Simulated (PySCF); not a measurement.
# The cost of calculations on C5H5BCl2O

C5H5BCl2O (SMILES O=C1C=CCC1B(Cl)Cl) has 14 atoms, and is taken here as neutral and with spin multiplicity 1. An NMR calculation at the PBE0/3-21G level (99 basis functions) needed 9.5 s in PySCF, on 1 thread of an Arm Neoverse V1.

Neighbour distances include: B–Cl 1.71 to 1.72 Å, C–O 1.20 Å, C–C 1.33 to 1.55 Å, B–C 1.59 Å. NMR calculations, computed with PySCF 2.14.0 (with in-house routines). Settings: density fitting. Each one ran with 1 thread of an Arm Neoverse V1.

| Method | Basis | Mean C shielding (ppm) | Mean H shielding (ppm) | HOMO–LUMO gap (eV) | Wall time |
| --- | --- | --- | --- | --- | --- |
| HCTH407 | pcSseg-1 (192 functions) | 64.6 | 26.98 | 3.31 | 45 s |
| PBE0 | 3-21G (99 functions) | 103.3 | 28.62 | 5.66 | 9.5 s |

No cost ratio is given, since the runs differ in settings.

Times are wall-clock times, each measured once on a shared host, where other jobs can slow it. Results belong to these settings; their convergence is not shown here.
